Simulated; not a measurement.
Timings for NaTlTe: PBEsol and r²SCAN

The system is a crystal of composition NaTlTe. A relaxation of cell and atoms at the r²SCAN+rVV10 level (6 atoms, 6×6×4 k mesh) took 69 s, on 2 threads of an AMD EPYC 7R13 (Zen 3). Every run below took under five minutes.

Starting cell: 6 atoms, space group P6_3/mmc, edges of 5.393, 5.393 and 6.882 Å, angles of 90°, 90° and 120°, 28.89 Å³ per atom. Relaxation of cell and atoms, computed with an electronic-structure code. Further output: fields on a grid. Settings: plane waves to 500 eV with PAW; a 6×6×4 k mesh; no spin polarisation. r²SCAN+rVV10 took 69 s on 2 threads of an AMD EPYC 7R13 (Zen 3). Result: relaxed volume 29.54 Å³/atom, gap 0.15 eV.

Starting cell: 12 atoms, space group P1, edges of 5.363, 10.947 and 6.973 Å, angles of 90°, 90° and 120.3°, 29.46 Å³ per atom. Relaxation of cell and atoms, run with an electronic-structure code. Settings: plane waves to 420 eV with PAW; a 4×4×4 k mesh; no spin polarisation. PBEsol took 85 s on one NVIDIA H100 GPU and 2 threads of an AMD EPYC 7R13 (Zen 3). Result: relaxed volume 30.67 Å³/atom, gap 0.54 eV.

The r²SCAN+rVV10 run was launched with:
    dft run input.yaml --threads 2 --pin off --max-ram 20275MiB --backend cpu --events-out ev --progress --plain --runs-dir out

Times are wall-clock times, each measured once on a shared host, where other jobs can slow it. Other jobs may have used the GPU too. The program was a development build of December 2026, and later builds may differ in speed. Gaps are read on the k mesh, which can miss the band edges. Results belong to these settings; their convergence is not shown here.
